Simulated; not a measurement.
How long does RPA@HF take for C3H9InO?

C3H9InO has 14 atoms, and is taken here with a charge of −1 and with spin multiplicity 2. A run at the RPA@HF/def2-TZVP level (228 basis functions) took 12 s, on 4 threads of an Arm Neoverse V2. Every run below took under a minute.

Neighbour distances: In–O 2.02 Å, In–C 2.15 to 2.16 Å, C–O 1.39 Å, C–H 1.10 to 1.11 Å. Single point, run with an electronic-structure code. Settings: def2-TZVP (228 functions); restricted open-shell; no search from other starts; density fitting; core potential. RPA@HF (8 frozen orbitals) took 12 s on 4 threads of an Arm Neoverse V2. Result: energy −384.15498 hartree, correlation energy −1.21921 hartree.

Another geometry was used too. Neighbour distances: In–O 2.00 Å, In–C 2.13 to 2.14 Å, C–O 1.39 Å, C–H 1.09 to 1.10 Å. Single point with forces, run with an electronic-structure code. Settings: def2-mTZVP (144 functions); unrestricted; core potential. PBE took 4.3 s on 4 threads of an AMD EPYC 9R45 (Zen 5). Result: energy −384.87116 hartree.

The RPA@HF/def2-TZVP run was launched with:
    dft run in.yaml --threads 4 --pin off --events-out ev --progress --plain --max-ram 4787MiB

Times are wall-clock times, each measured once on a shared host, where other jobs can slow it. The times of the program are those of a development build of December 2026. Unless noted, its times include a search for a lower state from other starts. Results belong to these settings; their convergence is not shown here.
